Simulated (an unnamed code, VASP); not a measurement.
# BaCdO3 at 3 levels of theory: results, times and hardware

The system is a crystal of composition BaCdO3. A run at the r²SCAN+SOC level (5 atoms, 5×5×5 k mesh) took 58 s in the unnamed code, on 2 threads of an AMD EPYC 9R45 (Zen 5).

Cell: 5 atoms, space group Pm-3m, edges of 4.303 Å, angles of 90°, 15.93 Å³ per atom. Single point with forces and stress, run with the unnamed code. Settings: plane waves to 420 eV with PAW; a 6×6×6 k mesh; no spin polarisation. PBE took 3.7 s on 2 threads of an Intel Xeon at 2.5 GHz (Skylake/Cascade Lake). Result: no gap, pressure −2.1 GPa.

The cell is the same as above. Single point, run with VASP 6.6.1. Settings: plane waves to 520 eV with PAW (Ba_sv, Cd, O); a 6×6×6 k mesh; no spin polarisation. PBEsol with 1 MPI rank on an Intel Xeon Platinum 8559C (Emerald Rapids). Result: no gap, pressure −5.0 GPa.

Another cell: 5 atoms, space group P-1, edges of 4.379, 4.220 and 4.312 Å, angles of 90.9°, 89.9° and 90.5°, 15.93 Å³ per atom. Single point with forces, stress, DOS and fields on a grid, computed with the unnamed code. Settings: plane waves to 500 eV with fully relativistic PAW; a 5×5×5 k mesh; noncollinear spin. r²SCAN+SOC took 58 s on 2 threads of an AMD EPYC 9R45 (Zen 5). Result: no gap, pressure −5.7 GPa.

The r²SCAN+SOC run was launched with `dft run input.yaml --threads 2 --pin off --max-ram 5632MiB --backend cpu --events-out ev --progress --plain --runs-dir out`.

Each time is the wall time of a single run on a shared host, where other jobs can slow it. The times of the unnamed code are those of a development build of December 2026. With spin, its times can include a search for a lower state. The results hold for the settings shown, and need not be converged.
